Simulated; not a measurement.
# How long does PBE0 take for HOF?

HOF has 3 atoms, and is taken here as neutral and with spin multiplicity 3, which need not be its ground state. A run at the PBE0-D4/def2-SVPD level (54 basis functions) finished in 1.8 s, on 1 thread of an Arm Neoverse V1. Every run below took under ten seconds.

Neighbour distances: F–H 0.91 Å. No bond of normal length joins O and HF, which come within 1.43 Å. Single point with forces, run with an electronic-structure code. Settings: def2-SVPD (54 functions); unrestricted. PBE0-D4 took 1.8 s on 1 thread of an Arm Neoverse V1. Result: energy −175.20766 hartree, dipole 2.56 D.

Another geometry was used too. Neighbour distances: F–H 0.84 Å. No bond of normal length joins O and HF, which come within 2.12 Å. Single point with forces, computed with an electronic-structure code. Settings: aug-cc-pVTZ (115 functions); unrestricted. PBE-D4 took 6.3 s on 1 thread of an Intel Xeon Platinum 8488C (Sapphire Rapids). Result: energy −175.39140 hartree, dipole 1.78 D.

The PBE0-D4/def2-SVPD run was launched with `dft run input.yaml --threads 1 --pin off --max-ram 2560MiB --backend cpu --events-out ev --progress --plain --runs-dir out`.

Times are wall-clock times, each measured once on a shared host, where other jobs can slow it. The times of the program are those of a development build of December 2026. Unless noted, its times include a search for a lower state from other starts. Results belong to these settings; their convergence is not shown here.
